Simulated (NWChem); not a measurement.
# TaCl3F2: results and run times by method

TaCl3F2 (SMILES [F][Ta]([F])([Cl])([Cl])[Cl]) has 6 atoms, and is taken here as neutral and with spin multiplicity 1. A run at the M06-2X/def2-SVP level (114 basis functions) took 50 s in NWChem, on 1 thread of an Intel Xeon Platinum 8375C (Ice Lake). Every run below took under a minute.

Neighbour distances: Ta–Cl 2.27 to 2.32 Å, Ta–F 1.85 to 1.87 Å. Single points with forces, run with NWChem 7.3.0. Settings: def2-SVP (114 functions); core potential. Each run used 1 thread of an Intel Xeon Platinum 8375C (Ice Lake).

| Method | Energy (hartree) | HOMO–LUMO gap (eV) | Dipole (D) | Wall time |
| --- | --- | --- | --- | --- |
| PBE | −1636.32881 | 3.99 | 0.52 | 46 s |
| M06-2X | −1636.81269 | 8.26 | 0.70 | 50 s |

With matching settings and hardware, M06-2X took about 1.1 times as long as PBE.

The M06-2X run was launched with `nwchem cl3f2ta.nw > cl3f2ta.out`.

Each time is the wall time of a single run on a shared host, where other jobs can slow it. The results hold for the settings shown, and need not be converged.
